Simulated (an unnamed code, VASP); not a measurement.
How long does HSE06 take for Sr8Ca8F32?

The system is an interface cell of composition Sr8Ca8F32. A run at the HSE06 level (48 atoms, 4×4×1 k mesh) took 45 s in the unnamed code, on one NVIDIA H100 GPU and 4 threads of an AMD EPYC 7R13 (Zen 3).

Cell: 48 atoms, edges of 3.833, 3.833 and 45.802 Å, angles of 90°. Single points with forces, populations and analysis of states, run with the unnamed code. Settings: a 4×4×1 k mesh; no spin polarisation. Each run used one NVIDIA H100 GPU and 4 threads of an AMD EPYC 7R13 (Zen 3).

Method  Basis        Gap (eV)  Largest force (eV/Å)  Wall time
r²SCAN  PAW, 500 eV  7.67      0.043                 4.4 s
HSE06   PAW, 420 eV  9.13      0.014                 45 s

No ratio is drawn from the two times, since the runs differ in settings.

The cell is the same as above. Single point with forces and stress, run with VASP 6.6.1. Settings: plane waves to 520 eV with PAW (Ca_sv, F, Sr_sv); a 6×6×1 k mesh; no spin polarisation; PBEsol with 1 MPI rank on an Intel Xeon (Emerald Rapids). Result: gap 6.86 eV, largest force 0.023 eV/Å.

The HSE06 run was launched with:
    dft run in.yaml --threads 4 --pin off --max-ram 42750MiB --runs-dir r --events-out ev --progress --plain --backend cuda --devices 0, --max-vram 37GiB

Each time is the wall time of a single run on a host shared with other jobs, which makes it rough. Other jobs may have used the GPU too. The unnamed code was a development build of December 2026, and later builds may differ in speed. Gaps lie between the cell's highest filled and lowest empty level on the k mesh. Results belong to these settings; their convergence is not shown here.
